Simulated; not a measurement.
# ZnTe at 3 levels of theory: results, times and hardware

The system is a periodic cell of composition ZnTe. A run at the HSE06 level (64 atoms, 1×1×1 shifted k mesh) needed 2.4 min, on one NVIDIA H100 GPU and 4 threads of an AMD EPYC 7R13 (Zen 3). Every run below took under five minutes.

Cell: 64 atoms, space group F-43m, edges of 12.132 Å, angles of 90°, 27.90 Å³ per atom. Single points with forces, populations and analysis of states, run with an electronic-structure code. Settings: a 1×1×1 shifted k mesh; no spin polarisation; symmetry off. Each run used one NVIDIA H100 GPU and 4 threads of an AMD EPYC 7R13 (Zen 3).
- PBEsol (plane waves to 420 eV with PAW; also stress): 32 s; gap 2.00 eV, largest force 0.033 eV/Å
- r²SCAN (plane waves to 500 eV with PAW): 32 s; gap 2.52 eV, largest force 0.033 eV/Å
- HSE06 (plane waves to 420 eV with PAW; also fields on a grid): 2.4 min; gap 3.03 eV, largest force 0.026 eV/Å

No ratio to PBEsol is drawn for r²SCAN or HSE06, since the runs differ in settings. The gap is 1.03 eV wider with HSE06 than with PBEsol.

The HSE06 run was launched with `dft run in.yaml --threads 4 --pin off --max-ram 61750MiB --runs-dir r --events-out ev --progress --plain --backend cuda --devices 0, --max-vram 37GiB`.

Times are wall-clock times, each measured once on a shared host, where other jobs can slow it. Other jobs may have used the GPU too. The times of the program are those of a development build of December 2026. Gaps are read on the k mesh, which can miss the band edges. The results hold for the settings shown, and need not be converged.
